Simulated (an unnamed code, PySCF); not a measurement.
How long does CCSD(T) take for C4H8BN3?

C4H8BN3 (SMILES N#CC1CNB(N)C1) has 16 atoms, and is taken here as neutral and with spin multiplicity 1. A run at the CCSD(T)/def2-SVP level (152 basis functions) took 39 s in the unnamed code, on 4 threads of an Arm Neoverse V1.

Neighbour distances include: C–N 1.16 to 1.45 Å, C–C 1.46 to 1.55 Å, B–N 1.41 to 1.42 Å, B–C 1.60 Å. Single points, run with the unnamed code. Each run used 4 threads of an Arm Neoverse V1.

Method   Basis                       Energy (hartree)  Correlation energy (hartree)  Wall time  Notes
MP2      def2-TZVPP (360 functions)  −345.73358        −1.35157                      9.9 s      8 frozen orbitals
CCSD(T)  def2-SVP (152 functions)    −345.19757        −1.20310                      39 s       8 frozen orbitals

No ratio is drawn from the two times, since the runs differ in settings.

Another geometry was used too. Neighbour distances include: C–N 1.14 to 1.45 Å, C–C 1.44 to 1.55 Å, B–N 1.40 Å, B–C 1.60 Å. NMR calculation with field gradients, computed with PySCF 2.14.0 (with in-house routines). Settings: pcSseg-1 (176 functions); density fitting; PBE0. Result: mean C shielding 128.3 ppm, mean H shielding 29.25 ppm, HOMO–LUMO gap 7.80 eV.

Neighbour distances include: C–N 1.14 to 1.45 Å, C–C 1.44 to 1.55 Å, B–N 1.40 Å, B–C 1.60 Å. Single point, computed with the unnamed code. Settings: def2-SVP (152 functions); no search from other starts. r²SCAN-D4 took 2.0 s on 4 threads of an Arm Neoverse V1. Result: energy −345.96357 hartree.

The CCSD(T)/def2-SVP run was launched with:
    dft run input.yaml --threads 4 --pin off --max-ram 7830MiB --events-out events.jsonl --progress --plain --runs-dir runs

Times are wall-clock times, each measured once on a host shared with other jobs, which makes it rough. The unnamed code was a development build of December 2026, and later builds may differ in speed. Unless noted, its times include a search for a lower state from other starts. Results belong to these settings; their convergence is not shown here.
